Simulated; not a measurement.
The cost of calculations on RbLiS

The system is a crystal of composition RbLiS. A relaxation of cell and atoms at the r²SCAN level (6 atoms, 6×6×4 k mesh) finished in 44 s, on 1 thread of an Arm Neoverse V1.

Starting cell: 6 atoms, space group P4/nmm, edges of 4.412, 4.412 and 7.263 Å, angles of 90°, 23.56 Å³ per atom. Relaxations of cell and atoms, computed with an electronic-structure code. Settings: a 6×6×4 k mesh; no spin polarisation.

Method  Basis        Relaxed volume (Å³/atom)  Gap (eV)  Wall time  Hardware
PBE     PAW, 420 eV  24.08                     2.75      26 s       1 thread, Intel Xeon Platinum 8488C (Sapphire Rapids)
r²SCAN  PAW, 500 eV  23.55                     3.43      44 s       1 thread, Arm Neoverse V1

No ratio is drawn from the two times, since the runs differ in hardware and settings.

The r²SCAN run was launched with:
    dft run input.yaml --threads 1 --pin off --max-ram 2560MiB --backend cpu --events-out ev --progress --plain --runs-dir out

Times are wall-clock times, each measured once on a shared host, where other jobs can slow it. The times of the program are those of a development build of December 2026. Gaps are read on the k mesh, which can miss the band edges. The results hold for the settings shown, and need not be converged.
